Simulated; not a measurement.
# Timings for In5Sb5H18: PBE, PBE0 and more

In5Sb5H18 has 28 atoms, and is taken here with a charge of +1 and with spin multiplicity 2. A run at the PBE0-D4/def2-TZVP level (608 basis functions) took 15 s, on one NVIDIA H100 GPU and 2 threads of an AMD EPYC 7R13 (Zen 3). Every run below took under a minute.

Neighbour distances: In–Sb 2.83 to 2.93 Å, Sb–H 1.72 Å, In–H 1.74 Å. Single points, run with an electronic-structure code. Settings: def2-TZVP (608 functions); unrestricted; no search from other starts; density fitting; core potential. Each one ran with one NVIDIA H100 GPU and 2 threads of an AMD EPYC 7R13 (Zen 3).
- LDA (started from an earlier run): 9.0 s; energy −2159.00165 hartree
- PBE-D4 (started from an earlier run): 9.0 s; energy −2162.53977 hartree
- PBE0-D4: 15 s; energy −2162.60366 hartree

No ratio to PBE-D4 is drawn for PBE0-D4, since the runs differ in settings.

The PBE0-D4 run was launched with `dft run in.yaml --threads 2 --pin off --events-out ev --progress --plain --max-ram 31744MiB --backend cuda --devices 0, --max-vram 18GiB`.

Each time is the wall time of a single run on a shared host, where other jobs can slow it. Other jobs may have used the GPU too. The program was a development build of December 2026, and later builds may differ in speed. The results hold for the settings shown, and need not be converged.
